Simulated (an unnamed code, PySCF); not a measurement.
The cost of calculations on C3H18B3N3

C3H18B3N3 has 27 atoms, and is taken here as neutral and with spin multiplicity 1. A run at the CCSD(T)/def2-TZVPP level (531 basis functions) finished in 7.4 min in the unnamed code, on one NVIDIA H100 GPU and 2 threads of an AMD EPYC 7R13 (Zen 3), building on an earlier run.

Neighbour distances include: C–N 1.48 Å, B–N 1.58 to 1.59 Å, N–H 1.02 Å, C–H 1.10 Å. Single points, run with the unnamed code. Settings: no search from other starts; started from an earlier run. Each run used one NVIDIA H100 GPU and 2 threads of an AMD EPYC 7R13 (Zen 3).

Method        Basis                       Energy (hartree)  Correlation energy (hartree)  HOMO–LUMO gap (eV)  Dipole (D)  Wall time  Notes
PBE-D4        def2-TZVP (387 functions)   −363.72127        –                             5.81                3.58        6.0 s      also forces
r²SCAN-D4     def2-TZVP (387 functions)   −363.99993        –                             6.65                3.65        6.0 s      also forces
B3LYP-D4      def2-TZVP (387 functions)   −364.28573        –                             7.50                –           6.0 s
CAM-B3LYP-D4  def2-TZVP (387 functions)   −364.04264        –                             10.21               –           7.0 s
PBE0-D4       def2-TZVP (387 functions)   −363.78707        –                             7.97                –           6.0 s
MP2           def2-TZVP (387 functions)   −363.23348        −1.51187                      –                   –           13 s       9 frozen orbitals
RPA@PBE       def2-TZVP (387 functions)   −364.16328        −2.53088                      –                   –           14 s       9 frozen orbitals
CCSD(T)       def2-TZVPP (531 functions)  −363.44409        −1.71601                      –                   –           7.4 min    9 frozen orbitals

No ratio to PBE-D4/def2-TZVP is drawn for the higher levels, because of different settings or a start from an earlier run.

Another geometry was used too. Neighbour distances include: C–N 1.47 Å, B–N 1.58 Å, N–H 1.02 Å, C–H 1.10 Å. NMR calculations, run with PySCF 2.14.0 (with in-house routines). Settings: pcSseg-1 (243 functions); density fitting. Each run used 1 thread of an Intel Xeon at 2.7 GHz.

Method  Mean C shielding (ppm)  Mean H shielding (ppm)  HOMO–LUMO gap (eV)  Notes
KT2     144.9                   28.97                   5.97
PBE0    146.5                   29.15                   8.20                also field gradients and fields on a grid

The CCSD(T)/def2-TZVPP run was launched with:
    dft run in.yaml --threads 2 --pin off --events-out ev --progress --plain --max-ram 32768MiB --backend cuda --devices 0, --max-vram 18GiB

Times are wall-clock times, each measured once on a shared host, where other jobs can slow it. Other jobs may have used the GPU too. The times of the unnamed code are those of a development build of December 2026. The results hold for the settings shown, and need not be converged.
